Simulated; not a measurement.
# Zn3Se3 at 8 levels of theory: results, times and hardware

Zn3Se3 has 6 atoms, and is taken here with a charge of +1 and with spin multiplicity 2. A run at the RPA@PBE/def2-SVP level (189 basis functions) finished in 23 s, on 4 threads of an Arm Neoverse N1, building on an earlier run. Every run below took under five minutes.

Neighbour distances: Se–Se 2.31 Å, Zn–Se 2.30 to 2.47 Å, Zn–Zn 2.38 to 2.71 Å. Single points, run with an electronic-structure code. Settings: unrestricted; no search from other starts. Each one ran with 4 threads of an Arm Neoverse N1.

| Method | Basis | Energy (hartree) | Correlation energy (hartree) | Wall time | Notes |
| --- | --- | --- | --- | --- | --- |
| PBE-D4 | def2-SVP (189 functions) | −12539.22390 | – | 15 s | started from an earlier run; also forces |
| r²SCAN-D4 | def2-SVP (189 functions) | −12541.05386 | – | 31 s | started from an earlier run |
| HF | STO-3G (108 functions) | −12393.00326 | – | 2.0 min |  |
| BHLYP-D4 | def2-SVP (189 functions) | −12540.96783 | – | 28 s | started from an earlier run |
| LC-ωPBE | def2-SVP (189 functions) | −12539.36753 | – | 21 s | started from an earlier run |
| PBE0-D4 | def2-SVP (189 functions) | −12539.52211 | – | 17 s | started from an earlier run |
| MP2 | def2-SVP (189 functions) | −12532.80180 | −1.56703 | 39 s | 54 frozen orbitals; started from an earlier run |
| RPA@PBE | def2-SVP (189 functions) | −12533.21329 | −2.09252 | 23 s | 54 frozen orbitals; started from an earlier run |

No ratio to PBE-D4/def2-SVP is drawn for the higher levels, since the runs differ in settings. ⟨S²⟩ of the unrestricted determinant reaches 4.66, against 0.75 for a pure spin state.

The RPA@PBE/def2-SVP run was launched with `dft run in.yaml --threads 4 --pin off --events-out ev --progress --plain --max-ram 4787MiB`.

Each time is the wall time of a single run on a host shared with other jobs, which makes it rough. The program was a development build of December 2026, and later builds may differ in speed. Results belong to these settings; their convergence is not shown here.
